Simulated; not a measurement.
# How long does CCSD(T) take for C2H6FMoNO2?

C2H6FMoNO2 has 13 atoms, and is taken here with a charge of +1 and with spin multiplicity 2. A run at the CCSD(T)/def2-TZVPP level (326 basis functions) took 3.5 min, on one NVIDIA H100 GPU and 2 threads of an AMD EPYC 7R13 (Zen 3).

Neighbour distances include: Mo–F 1.86 Å, Mo–O 1.68 Å, Mo–N 1.90 Å, C–N 1.45 Å. Single points, run with an electronic-structure code. Settings: unrestricted; core potential. Each run used one NVIDIA H100 GPU and 2 threads of an AMD EPYC 7R13 (Zen 3).

| Method | Basis | Energy (hartree) | Correlation energy (hartree) | Wall time | Notes |
| --- | --- | --- | --- | --- | --- |
| PBE-D4 | def2-TZVPP (326 functions) | −452.72050 | – | 12 s |  |
| r²SCAN-D4 | def2-TZVPP (326 functions) | −452.94068 | – | 9.5 s |  |
| B3LYP-D4 | def2-TZVPP (326 functions) | −453.10822 | – | 8.5 s |  |
| PBE0-D4 | def2-TZVPP (326 functions) | −452.63978 | – | 10 s |  |
| ωB97M-V | def2-TZVPP (326 functions) | −452.82240 | – | 22 s |  |
| B2PLYP | def2-TZVPP (326 functions) | −452.73482 | – | 38 s | 6 frozen orbitals |
| MP2 | def2-QZVPP (603 functions) | −452.21703 | −1.89027 | 48 s | 6 frozen orbitals |
| CCSD(T) | def2-TZVPP (326 functions) | −452.20406 | −1.90061 | 3.5 min | 6 frozen orbitals |

No ratio to PBE-D4/def2-TZVPP is drawn for the higher levels, because of different settings or searches for a lower state. ⟨S²⟩ of the unrestricted determinant reaches 1.64, against 0.75 for a pure spin state. The T1 diagnostic reaches 0.064, so coupled cluster is less dependable here than usual.

The CCSD(T)/def2-TZVPP run was launched with `dft run in.yaml --threads 2 --pin off --events-out ev --progress --plain --max-ram 32768MiB --backend cuda --devices 0, --max-vram 18GiB`.

Each time is the wall time of a single run on a shared host, where other jobs can slow it. Other jobs may have used the GPU too. The times of the program are those of a development build of December 2026. Unless noted, its times include a search for a lower state from other starts. Results belong to these settings; their convergence is not shown here.
